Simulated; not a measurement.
# The cost of calculations on C4H11NSe

C4H11NSe (SMILES CCC([SeH])CN) has 17 atoms, and is taken here as neutral and with spin multiplicity 3, which need not be its ground state. A run at the PBE0/def2-SVPD level (229 basis functions) needed 20 s, on 4 threads of an Arm Neoverse V1.

Neighbour distances include: C–Se 2.01 Å, C–N 1.45 Å, C–C 1.53 to 1.54 Å, Se–H 1.47 Å. Single point, run with an electronic-structure code. Settings: def2-SVPD (229 functions); unrestricted. PBE0 took 20 s on 4 threads of an Arm Neoverse V1. Result: energy −2614.21182 hartree.

Another geometry was used too. Neighbour distances include: C–Se 2.01 Å, C–N 1.44 Å, C–C 1.52 to 1.54 Å, Se–H 1.44 Å. Single point, computed with an electronic-structure code. Settings: def2-SVP (157 functions); unrestricted; no search from other starts. r²SCAN-D4 took 5.7 s on 4 threads of an Arm Neoverse V1. Result: energy −2614.59075 hartree.

The PBE0/def2-SVPD run was launched with `dft run input.yaml --threads 4 --pin off --max-ram 7830MiB --events-out events.jsonl --progress --plain --runs-dir runs`.

Times are wall-clock times, each measured once on a shared host, where other jobs can slow it. The program was a development build of December 2026, and later builds may differ in speed. Unless noted, its times include a search for a lower state from other starts. Results belong to these settings; their convergence is not shown here.
